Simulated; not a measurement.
# How long does HSE06 take for Ga3AlAs4?

The system is a crystal of composition Ga3AlAs4. A run at the HSE06 level (8 atoms, 4×4×4 k mesh) finished in 2.1 min, on one NVIDIA H100 GPU and 2 threads of an AMD EPYC 7R13 (Zen 3).

Cell: 8 atoms, space group R3m, edges of 13.287 Å, angles of 17.4°, 22.79 Å³ per atom. Single points with forces and stress, run with an electronic-structure code. Settings: no spin polarisation.
- PBE (plane waves to 420 eV with PAW; 8×8×8 mesh; also bands on a path): 36 s on 2 threads of an AMD EPYC 7R13 (Zen 3); gap 0.69 eV, pressure 2.5 GPa, largest force 0.053 eV/Å
- r²SCAN (plane waves to 500 eV with PAW; 6×6×6 mesh): 30 s on 2 threads of an Arm Neoverse V2; gap 1.17 eV, pressure 0.0 GPa, largest force 0.001 eV/Å
- HSE06 (plane waves to 420 eV with PAW; 4×4×4 mesh; also bands on a path): 2.1 min on one NVIDIA H100 GPU and 2 threads of an AMD EPYC 7R13 (Zen 3); gap 1.57 eV, pressure 0.7 GPa, largest force 0.033 eV/Å
- PBE0 (plane waves to 420 eV with PAW; 4×4×4 mesh; also bands on a path): 1.9 min on one NVIDIA H100 GPU and 2 threads of an AMD EPYC 7R13 (Zen 3); gap 2.15 eV, pressure 0.5 GPa, largest force 0.025 eV/Å

No ratio to PBE is drawn for r²SCAN, HSE06 or PBE0, since the runs differ in hardware and settings.

Starting cell: 8 atoms, space group R3m, edges of 13.460 Å, angles of 17.3°, 23.65 Å³ per atom. Relaxation of cell and atoms, run with an electronic-structure code. Further output: fields on a grid. Settings: plane waves to 500 eV with PAW; a 6×6×6 k mesh; no spin polarisation. r²SCAN took 2.2 min on 2 threads of an AMD EPYC 7R13 (Zen 3). Result: relaxed volume 22.79 Å³/atom, gap 1.17 eV.

The r²SCAN (relaxation) run was launched with `dft run input.yaml --threads 2 --pin off --max-ram 29491MiB --backend cpu --events-out ev --progress --plain --runs-dir out`.

Times are wall-clock times, each measured once on a host shared with other jobs, which makes it rough. Other jobs may have used the GPU too. The times of the program are those of a development build of December 2026. Gaps are read on the k mesh, which can miss the band edges. The results hold for the settings shown, and need not be converged.
